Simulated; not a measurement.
# C3H5AlO: results and run times by method

C3H5AlO has 10 atoms, and is taken here with a charge of −1 and with spin multiplicity 2. A run at the revPBE0/ANO-RCC-VTZP level (224 basis functions) needed 66 s, on 2 threads of an Arm Neoverse V1.

Neighbour distances include: Al–C 1.89 to 1.98 Å, C–O 1.34 to 1.45 Å, C–C 1.35 Å, Al–H 1.58 Å. Single points, computed with an electronic-structure code. Settings: unrestricted. Hardware for each run: 2 threads of an Arm Neoverse V1.
- BLYP (cc-pVTZ-DK, 224 functions): 9.0 s; energy −435.47087 hartree
- revPBE0 (ANO-RCC-VTZP, 224 functions; also forces): 66 s; energy −435.41264 hartree

No cost ratio is given, since the runs differ in settings.

The revPBE0/ANO-RCC-VTZP run was launched with `dft run in.yaml --threads 2 --pin off --events-out ev --progress --plain --max-ram 4352MiB`.

Times are wall-clock times, each measured once on a shared host, where other jobs can slow it. The times of the program are those of a development build of December 2026. Unless noted, its times include a search for a lower state from other starts. The results hold for the settings shown, and need not be converged.
